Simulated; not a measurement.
# How long does PBE0 take for Ga6Sb6H18?

Ga6Sb6H18 has 30 atoms, and is taken here with a charge of +1 and with spin multiplicity 2. A run at the PBE0-D4/def2-TZVP level (696 basis functions) finished in 27 s, on one NVIDIA H100 GPU and 2 threads of an AMD EPYC 7R13 (Zen 3). Every run below took under a minute.

Neighbour distances: Ga–Sb 2.64 to 2.71 Å, Sb–H 1.71 to 1.72 Å, Ga–H 1.58 to 1.59 Å. Single points, computed with an electronic-structure code. Settings: def2-TZVP (696 functions); unrestricted; no search from other starts; density fitting; core potential. Hardware for each run: one NVIDIA H100 GPU and 2 threads of an AMD EPYC 7R13 (Zen 3).
- PBE-D4 (started from an earlier run): 18 s; energy −12999.64047 hartree
- PBE0-D4: 27 s; energy −12999.95576 hartree
- r²SCAN0-D4 (started from an earlier run): 25 s; energy −13001.56528 hartree

No ratio to PBE-D4 is drawn for PBE0-D4 or r²SCAN0-D4, because of different settings or a start from an earlier run.

The PBE0-D4 run was launched with `dft run in.yaml --threads 2 --pin off --events-out ev --progress --plain --max-ram 32768MiB --backend cuda --devices 0, --max-vram 18GiB`.

Each time is the wall time of a single run on a host shared with other jobs, which makes it rough. Other jobs may have used the GPU too. The times of the program are those of a development build of December 2026. Results belong to these settings; their convergence is not shown here.
